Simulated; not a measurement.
# What PBE and CCSD(T) cost for CH3O2Sb

CH3O2Sb (SMILES O=C=O.[SbH3]) has 7 atoms, and is taken here as neutral and with spin multiplicity 1. A run at the CCSD(T)/def2-TZVPPD level (224 basis functions) finished in 40 s, on 4 threads of an AMD EPYC 9R45 (Zen 5). Every run below took under a minute.

Neighbour distances: C–O 1.16 Å, Sb–H 1.71 Å. No bond of normal length joins CO2 and SbH3, which come within 3.19 Å. Single points, run with an electronic-structure code. Settings: core potential. Hardware for each run: 4 threads of an AMD EPYC 9R45 (Zen 5).

| Method | Basis | Energy (hartree) | Correlation energy (hartree) | HOMO–LUMO gap (eV) | Wall time | Notes |
| --- | --- | --- | --- | --- | --- | --- |
| PBE-D4 | def2-TZVPPD (224 functions) | −430.50032 | – | – | 0.75 s |  |
| revPBE-D4 | def2-TZVPPD (224 functions) | −430.71217 | – | – | 0.70 s |  |
| B97M-V | def2-TZVPPD (224 functions) | −430.66111 | – | – | 2.0 s |  |
| r²SCAN-D4 | def2-TZVPPD (224 functions) | −430.70272 | – | – | 1.1 s |  |
| B3LYP-D4 | def2-TZVPPD (224 functions) | −430.79580 | – | – | 0.95 s |  |
| HSE06-D4 | def2-TZVPPD (224 functions) | −430.49121 | – | – | 0.95 s |  |
| PBE0-D4 | def2-TZVPPD (224 functions) | −430.50203 | – | 7.23 | 0.95 s |  |
| B2PLYP | def2-TZVPPD (224 functions) | −430.36788 | – | – | 1.8 s | 7 frozen orbitals |
| MP2 | def2-QZVPPD (382 functions) | −429.96185 | −1.25486 | – | 4.5 s | 7 frozen orbitals |
| CCSD(T) | def2-TZVPPD (224 functions) | −429.71081 | −1.01338 | – | 40 s | 7 frozen orbitals |

With matching settings and hardware, B2PLYP/def2-TZVPPD took about 0.88 times as long as B97M-V/def2-TZVPPD, and CCSD(T)/def2-TZVPPD about 19 times. A ratio under one can come from fewer iterations or a quieter host. No ratio to B97M-V/def2-TZVPPD is drawn for the other higher levels, because of different settings or a very short run.

The CCSD(T)/def2-TZVPPD run was launched with `dft run in.yaml --threads 4 --pin off --events-out ev --progress --plain --max-ram 9574MiB`.

Times are wall-clock times, each measured once on a host shared with other jobs, which makes it rough. The times of the program are those of a development build of December 2026. Unless noted, its times include a search for a lower state from other starts. The results hold for the settings shown, and need not be converged.
